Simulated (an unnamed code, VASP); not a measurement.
Timings for AlN: PBE and r²SCAN

The system is a crystal of composition AlN. A run at the r²SCAN level (4 atoms, 8×8×8 k mesh) finished in 5.1 min in VASP, with 1 MPI rank on an Intel Xeon Platinum 8259CL (Cascade Lake).

Starting cell: 2 atoms, space group R-3m, edges of 3.023 Å, angles of 100.3°, 13.05 Å³ per atom. Relaxation of cell and atoms, computed with the unnamed code. Settings: plane waves to 420 eV with PAW; a 5×5×5 k mesh; no spin polarisation; PBE. Result: relaxed volume 10.81 Å³/atom, no gap.

Another cell: 4 atoms, space group R-3m, edges of 3.105, 3.105 and 8.082 Å, angles of 78.9°, 101.1° and 120°, 16.45 Å³ per atom. Single point with forces, stress and fields on a grid, computed with VASP 6.6.1. Settings: plane waves to 520 eV with PAW (Al, N); an 8×8×8 k mesh; no spin polarisation. r²SCAN took 5.1 min with 1 MPI rank on an Intel Xeon Platinum 8259CL (Cascade Lake). Result: gap 2.30 eV, pressure −0.1 GPa.

The time of r²SCAN includes a first step with PBE, which took 77 s.

Each step of the r²SCAN run was launched with:
    mpirun -np 1 vasp_std > vasp.out

Times are wall-clock times, each measured once on a host shared with other jobs, which makes it rough. Gaps are read on the k mesh, which can miss the band edges. The results hold for the settings shown, and need not be converged.
